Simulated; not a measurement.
# How long does CCSD(T) take for GeH4Cl?

GeH4Cl (SMILES [Cl-].[GeH4]) has 6 atoms, and is taken here with a charge of −1 and with spin multiplicity 1. A run at the CCSD(T)/def2-TZVPPD level (173 basis functions) finished in 32 s, on 2 threads of an Arm Neoverse V2.

Neighbour distances: Ge–H 1.53 to 1.59 Å. No bond of normal length joins Cl and GeH4, which come within 3.07 Å. Single points, computed with an electronic-structure code. Hardware for each run: 2 threads of an Arm Neoverse V2.

| Method | Basis | Energy (hartree) | Correlation energy (hartree) | HOMO–LUMO gap (eV) | Wall time | Notes |
| --- | --- | --- | --- | --- | --- | --- |
| PBE-D4 | def2-TZVPPD (173 functions) | −2539.16708 | – | – | 1.4 s |  |
| revPBE-D4 | def2-TZVPPD (173 functions) | −2539.44490 | – | – | 1.4 s |  |
| B97M-V | def2-TZVPPD (173 functions) | −2539.17910 | – | – | 6.5 s |  |
| r²SCAN-D4 | def2-TZVPPD (173 functions) | −2539.63777 | – | – | 3.2 s |  |
| HF | STO-3G (31 functions) | −2508.56220 | – | – | 0.10 s |  |
| B3LYP-D4 | def2-TZVPPD (173 functions) | −2539.75992 | – | – | 2.1 s |  |
| HSE06-D4 | def2-TZVPPD (173 functions) | −2539.25440 | – | – | 2.1 s |  |
| PBE0-D4 | def2-TZVPPD (173 functions) | −2539.26283 | – | 5.33 | 1.9 s |  |
| B2PLYP | def2-TZVPPD (173 functions) | −2539.17605 | – | – | 3.5 s | 14 frozen orbitals |
| MP2 | def2-QZVPPD (306 functions) | −2538.07778 | −0.77429 | – | 8.5 s | 14 frozen orbitals |
| CCSD(T) | def2-TZVPPD (173 functions) | −2537.79335 | −0.54407 | – | 32 s | 14 frozen orbitals |

At the same numerical settings on the same kind of machine, PBE0-D4/def2-TZVPPD took about 1.3 times as long as PBE-D4/def2-TZVPPD, B2PLYP/def2-TZVPPD about 2.5 times and CCSD(T)/def2-TZVPPD about 23 times. No ratio to PBE-D4/def2-TZVPPD is drawn for MP2/def2-QZVPPD, since the runs differ in settings.

The CCSD(T)/def2-TZVPPD run was launched with `dft run in.yaml --threads 2 --pin off --events-out ev --progress --plain --max-ram 5222MiB`.

Times are wall-clock times, each measured once on a shared host, where other jobs can slow it. The program was a development build of December 2026, and later builds may differ in speed. Unless noted, its times include a search for a lower state from other starts. The results hold for the settings shown, and need not be converged.
